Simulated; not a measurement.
How long does MP2 take for BeSi4?

BeSi4 has 5 atoms, and is taken here with a charge of −1 and with spin multiplicity 2. A run at the MP2/def2-TZVPD level (194 basis functions) took 6.5 s, on 4 threads of an Arm Neoverse V2, building on an earlier run. Every run below took under a minute.

Neighbour distances: Si–Si 2.36 to 2.37 Å, Be–Si 2.17 Å. Single points, computed with an electronic-structure code. Settings: unrestricted; no search from other starts. Each one ran with 4 threads of an Arm Neoverse V2.

Method     Basis                       Energy (hartree)  Correlation energy (hartree)  Wall time  Notes
LDA        def2-TZVPD (194 functions)  −1167.95402       –                             2.0 s      started from an earlier run
revPBE-D4  def2-TZVPD (194 functions)  −1172.53975       –                             4.4 s      started from an earlier run
r²SCAN-D4  def2-TZVPD (194 functions)  −1172.62645       –                             12 s       started from an earlier run
HF         STO-3G (41 functions)       −1156.55508       –                             0.35 s
B3LYP-D4   def2-TZVPD (194 functions)  −1172.80953       –                             7.0 s      started from an earlier run
PBE0-D4    def2-TZVPD (194 functions)  −1172.23737       –                             7.0 s      started from an earlier run
MP2        def2-TZVPD (194 functions)  −1170.81453       −0.51485                      6.5 s      20 frozen orbitals; started from an earlier run

No ratio to LDA/def2-TZVPD is drawn for the higher levels, because of a start from an earlier run. The highest filled level lies above zero in at least one run, where the extra charge is then held only by the finite basis. ⟨S²⟩ of the unrestricted determinant reaches 1.37, against 0.75 for a pure spin state.

The MP2/def2-TZVPD run was launched with:
    dft run in.yaml --threads 4 --pin off --events-out ev --progress --plain --max-ram 4787MiB

Times are wall-clock times, each measured once on a host shared with other jobs, which makes it rough. The program was a development build of December 2026, and later builds may differ in speed. The results hold for the settings shown, and need not be converged.
